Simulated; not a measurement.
# Timings for C3H8BGaO: HF and r²SCAN

C3H8BGaO has 14 atoms, and is taken here as neutral and with spin multiplicity 1. A run at the r²SCAN-D4/def2-SVP level (142 basis functions) finished in 2.4 s, on 2 threads of an Intel Xeon 6975P-C (Granite Rapids). Every run below took under ten seconds.

Neighbour distances include: Ga–O 1.78 Å, Ga–C 2.06 Å, Ga–B 2.09 Å, C–O 1.34 Å. Single points, run with an electronic-structure code. Each one ran with 2 threads of an Intel Xeon 6975P-C (Granite Rapids).
- r²SCAN-D4 (def2-SVP, 142 functions; no search from other starts): 2.4 s; energy −2143.45593 hartree, HOMO–LUMO gap 2.41 eV
- HF (STO-3G, 51 functions): 0.30 s; energy −2115.90173 hartree

No ratio is drawn from the two times, since the runs differ in settings.

The r²SCAN-D4/def2-SVP run was launched with `dft run input.yaml --threads 2 --pin off --max-ram 5220MiB --events-out events.jsonl --progress --plain --runs-dir runs`.

Times are wall-clock times, each measured once on a host shared with other jobs, which makes it rough. The times of the program are those of a development build of December 2026. Unless noted, its times include a search for a lower state from other starts. Results belong to these settings; their convergence is not shown here.
